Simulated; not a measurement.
# How long does MP2 take for Hf4?

Hf4 has 4 atoms, and is taken here with a charge of −1 and with spin multiplicity 2. A run at the MP2/def2-TZVPD level (172 basis functions) took 23 s, on 4 threads of an Arm Neoverse V2, building on an earlier run. Every run below took under a minute.

Neighbour distances: Hf–Hf 2.73 to 2.75 Å. Single points, run with an electronic-structure code. Settings: def2-TZVPD (172 functions); unrestricted; no search from other starts; core potential; started from an earlier run. Hardware for each run: 4 threads of an Arm Neoverse V2.

| Method | Energy (hartree) | Correlation energy (hartree) | Wall time | Notes |
| --- | --- | --- | --- | --- |
| PBE-D4 | −191.92740 | – | 34 s | also forces |
| revPBE-D4 | −192.04395 | – | 36 s |  |
| r²SCAN-D4 | −191.87666 | – | 57 s |  |
| BHLYP-D4 | −191.31968 | – | 27 s |  |
| PBE0-D4 | −191.74096 | – | 26 s |  |
| MP2 | −190.64181 | −1.09878 | 23 s | no frozen orbitals |

No ratio to PBE-D4 is drawn for the higher levels, since the runs differ in settings. The highest filled level lies above zero in at least one run, where the extra charge is then held only by the finite basis. ⟨S²⟩ of the unrestricted determinant reaches 5.45, against 0.75 for a pure spin state.

The MP2 run was launched with `dft run in.yaml --threads 4 --pin off --events-out ev --progress --plain --max-ram 3916MiB`.

Each time is the wall time of a single run on a shared host, where other jobs can slow it. The times of the program are those of a development build of December 2026. Results belong to these settings; their convergence is not shown here.
